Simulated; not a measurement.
# What BLYP and CCSD(T) cost for C3H9As

C3H9As (SMILES C[As](C)C) has 13 atoms, and is taken here as neutral and with spin multiplicity 3, which need not be its ground state. A run at the CCSD(T)/def2-SVP level (119 basis functions) needed 9.9 min, on 1 thread of an Arm Neoverse V1.

Neighbour distances: C–As 1.96 Å, C–H 1.09 Å. Single points, computed with an electronic-structure code. Settings: unrestricted. Hardware for each run: 1 thread of an Arm Neoverse V1.

| Method | Basis | Energy (hartree) | Correlation energy (hartree) | Wall time | Notes |
| --- | --- | --- | --- | --- | --- |
| BLYP | def2-SVP (119 functions) | −2354.99207 | – | 6.0 min |  |
| revPBE | def2-SVP (119 functions) | −2354.82913 | – | 7.2 min |  |
| r²SCAN | def2-SVP (119 functions) | −2354.95980 | – | 6.4 min |  |
| HF | def2-SVP (119 functions) | −2352.47855 | – | 38 s |  |
| B3LYP | 6-31G* (98 functions) | −2355.16417 | – | 2.5 min |  |
| PBE0 | def2-SVP (119 functions) | −2354.62169 | – | 3.1 min |  |
| MP2 | def2-SVP (119 functions) | −2353.14258 | −0.66402 | 39 s | 12 frozen orbitals |
| CCSD(T) | def2-SVP (119 functions) | −2353.21564 | −0.73709 | 9.9 min | 12 frozen orbitals |

No ratio to BLYP/def2-SVP is drawn for the higher levels, because of different settings or searches for a lower state. MP2/def2-SVP gives 90 % of the correlation energy of CCSD(T)/def2-SVP.

The CCSD(T)/def2-SVP run was launched with `dft run input.yaml --threads 1 --pin off --max-ram 3480MiB --events-out events.jsonl --progress --plain --runs-dir runs`.

Each time is the wall time of a single run on a shared host, where other jobs can slow it. The program was a development build of December 2026, and later builds may differ in speed. Unless noted, its times include a search for a lower state from other starts. Results belong to these settings; their convergence is not shown here.
